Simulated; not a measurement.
# What LDA and CCSD(T) cost for TiHSeCl2F

TiHSeCl2F (SMILES [F][Ti]([Cl])([Cl])[SeH]) has 6 atoms, and is taken here as neutral and with spin multiplicity 1. A run at the CCSD(T)/def2-TZVPP level (241 basis functions) took 4.5 min, on 4 threads of an Arm Neoverse V2. Every run below took under five minutes.

Neighbour distances: Ti–Se 2.39 Å, Ti–Cl 2.18 Å, Ti–F 1.73 Å, Se–H 1.47 Å. Single points, computed with an electronic-structure code. Hardware for each run: 4 threads of an Arm Neoverse V2.

| Method | Basis | Energy (hartree) | Correlation energy (hartree) | HOMO–LUMO gap (eV) | Dipole (D) | Wall time | Notes |
| --- | --- | --- | --- | --- | --- | --- | --- |
| LDA | def2-TZVPP (241 functions) | −4263.16283 | – | 2.39 | – | 1.4 s |  |
| BLYP-D4 | def2-TZVPP (241 functions) | −4272.28722 | – | 2.42 | – | 2.6 s |  |
| B97M-V | def2-TZVPP (241 functions) | −4271.28125 | – | 2.83 | – | 11 s |  |
| r²SCAN-D4 | def2-TZVPP (241 functions) | −4272.07714 | – | 2.77 | 1.02 | 6.0 s | also forces |
| HSE06-D4 | def2-TZVPP (241 functions) | −4271.29304 | – | 3.72 | – | 4.9 s |  |
| PBE0-D4 | def2-TZVPP (241 functions) | −4271.31742 | – | 4.49 | – | 4.4 s |  |
| r²SCANh-D4 | def2-TZVPP (241 functions) | −4272.04481 | – | 3.54 | – | 7.5 s |  |
| PBE-QIDH | def2-TZVPP (241 functions) | −4270.70093 | – | – | – | 8.0 s | 25 frozen orbitals |
| MP2 | def2-QZVPP (409 functions) | −4269.41315 | −1.74691 | – | – | 19 s | 25 frozen orbitals |
| RPA@PBE | def2-TZVPP (241 functions) | −4269.52658 | −2.08072 | – | – | 5.5 s | 25 frozen orbitals |
| CCSD(T) | def2-TZVPP (241 functions) | −4269.00923 | −1.43578 | – | – | 4.5 min | 25 frozen orbitals |

With matching settings and hardware, PBE-QIDH/def2-TZVPP took about 5.5 times as long as LDA/def2-TZVPP, RPA@PBE/def2-TZVPP about 3.8 times and CCSD(T)/def2-TZVPP about 190 times. No ratio to LDA/def2-TZVPP is drawn for r²SCAN-D4/def2-TZVPP or MP2/def2-QZVPP, since the runs differ in settings.

The CCSD(T)/def2-TZVPP run was launched with `dft run in.yaml --threads 4 --pin off --events-out ev --progress --plain --max-ram 10444MiB`.

Times are wall-clock times, each measured once on a host shared with other jobs, which makes it rough. The times of the program are those of a development build of December 2026. Unless noted, its times include a search for a lower state from other starts. Results belong to these settings; their convergence is not shown here.
